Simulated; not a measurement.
Sr4Ti3NbO12 at 3 levels of theory: results, times and hardware

The system is a crystal of composition Sr4Ti3NbO12. A run at the HSE06 level (20 atoms, 4×4×4 k mesh) needed 26 s, on 8 threads of an AMD EPYC 9R45 (Zen 5). Every run below took under a minute.

Cell: 20 atoms, space group Im-3m, edges of 6.799 Å, angles of 109.5°, 12.10 Å³ per atom. Single points with bands on a path, computed with an electronic-structure code. Settings: no spin polarisation. Hardware for each run: 8 threads of an AMD EPYC 9R45 (Zen 5).

Method  Basis        k mesh  Gap (eV)  Pressure (GPa)  Largest force (eV/Å)  Wall time  Notes
PBEsol  PAW, 420 eV  4×4×4   none      0.0             0.002                 0.96 s     also forces and stress
r²SCAN  PAW, 500 eV  6×6×6   none      2.5             0.024                 4.0 s      also forces and stress
HSE06   PAW, 420 eV  4×4×4   none      –               –                     26 s

No ratio to PBEsol is drawn for r²SCAN or HSE06, since the runs differ in settings.

The HSE06 run was launched with:
    dft run input.yaml --threads 8 --pin off --max-ram 22528MiB --backend cpu --events-out ev --progress --plain --runs-dir out

Times are wall-clock times, each measured once on a shared host, where other jobs can slow it. The program was a development build of December 2026, and later builds may differ in speed. Results belong to these settings; their convergence is not shown here.
